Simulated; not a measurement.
# Ir4: results and run times by method

Ir4 has 4 atoms, and is taken here with a charge of +2 and with spin multiplicity 1. A run at the r²SCAN0-D3(BJ)-ATM/def2-TZVPD level (172 basis functions) needed 65 s, on 4 threads of an Arm Neoverse V1. Every run below took under five minutes.

Neighbour distances: Ir–Ir 2.39 to 2.52 Å. Single points with forces, run with an electronic-structure code. Settings: core potential. Each one ran with 4 threads of an Arm Neoverse V1.
- B97 (def2-TZVP, 160 functions; no search from other starts): 21 s; energy −416.65394 hartree
- r²SCAN0-D3(BJ)-ATM (def2-TZVPD, 172 functions): 65 s; energy −416.48848 hartree

No ratio is drawn from the two times, since the runs differ in settings.

The r²SCAN0-D3(BJ)-ATM/def2-TZVPD run was launched with `dft run in.yaml --threads 4 --pin off --events-out ev --progress --plain --max-ram 3916MiB`.

Times are wall-clock times, each measured once on a host shared with other jobs, which makes it rough. The program was a development build of December 2026, and later builds may differ in speed. Unless noted, its times include a search for a lower state from other starts. The results hold for the settings shown, and need not be converged.
